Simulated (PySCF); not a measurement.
# C11H20O2Si at 3 levels of theory: results, times and hardware

C11H20O2Si (SMILES C=C[Si](C)(C=C)CCCCOC(C)=O) has 34 atoms, and is taken here as neutral and with spin multiplicity 1. An NMR calculation at the B3LYP/pcSseg-1 level (345 basis functions) needed 2.5 min in PySCF, on 1 thread of an Intel Xeon Platinum 8375C (Ice Lake). Every run below took under five minutes.

Neighbour distances: Si–C 1.89 to 1.92 Å, C–O 1.20 to 1.43 Å, C–C 1.32 to 1.53 Å, C–H 1.08 to 1.10 Å. NMR calculations, run with PySCF 2.14.0 (with in-house routines). Settings: pcSseg-1 (345 functions); density fitting. Each one ran with 1 thread of an Intel Xeon Platinum 8375C (Ice Lake).
- PBE: 3.4 min; mean C shielding 99.4 ppm, mean H shielding 28.62 ppm, HOMO–LUMO gap 4.81 eV
- B3LYP: 2.5 min; mean C shielding 97.7 ppm, mean H shielding 28.88 ppm, HOMO–LUMO gap 6.88 eV
- PBE0 (also fields on a grid): 2.8 min; mean C shielding 103.4 ppm, mean H shielding 28.73 ppm, HOMO–LUMO gap 7.30 eV

On like hardware and at like settings, B3LYP took about 0.72 times as long as PBE. A ratio under one can come from fewer iterations or a quieter host. No ratio to PBE is drawn for PBE0, since the runs differ in settings.

Each time is the wall time of a single run on a shared host, where other jobs can slow it. The results hold for the settings shown, and need not be converged.
